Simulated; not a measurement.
# Timings for PtNi2: PBE, B2PLYP and more

PtNi2 has 3 atoms, and is taken here as neutral and with spin multiplicity 1. A run at the B2PLYP/def2-TZVP level (130 basis functions) finished in 4.2 s, on 4 threads of an AMD EPYC 7B13 (Zen 3), building on an earlier run. Every run below took under ten seconds.

Neighbour distances: Pt–Ni 2.33 Å, Ni–Ni 2.23 Å. Single points, computed with an electronic-structure code. Settings: def2-TZVP (130 functions); no search from other starts; core potential; started from an earlier run. Hardware for each run: 4 threads of an AMD EPYC 7B13 (Zen 3).

| Method | Energy (hartree) | HOMO–LUMO gap (eV) | Dipole (D) | Wall time | Notes |
| --- | --- | --- | --- | --- | --- |
| PBE-D4 | −3135.59291 | – | – | 1.8 s |  |
| r²SCAN-D4 | −3136.00088 | – | 2.00 | 3.2 s | also forces |
| CAM-B3LYP-D4 | −3136.06308 | 4.91 | – | 3.6 s |  |
| PBE0-D4 | −3135.45348 | 2.51 | – | 3.3 s |  |
| ωB97M-V | −3135.65822 | 6.85 | – | 8.5 s |  |
| B2PLYP | −3135.38330 | – | – | 4.2 s | 10 frozen orbitals |

No ratio to PBE-D4 is drawn for the higher levels, because of different settings or a start from an earlier run.

The B2PLYP run was launched with `dft run in.yaml --threads 4 --pin off --events-out ev --progress --plain --max-ram 3916MiB`.

Each time is the wall time of a single run on a shared host, where other jobs can slow it. The times of the program are those of a development build of December 2026. Results belong to these settings; their convergence is not shown here.
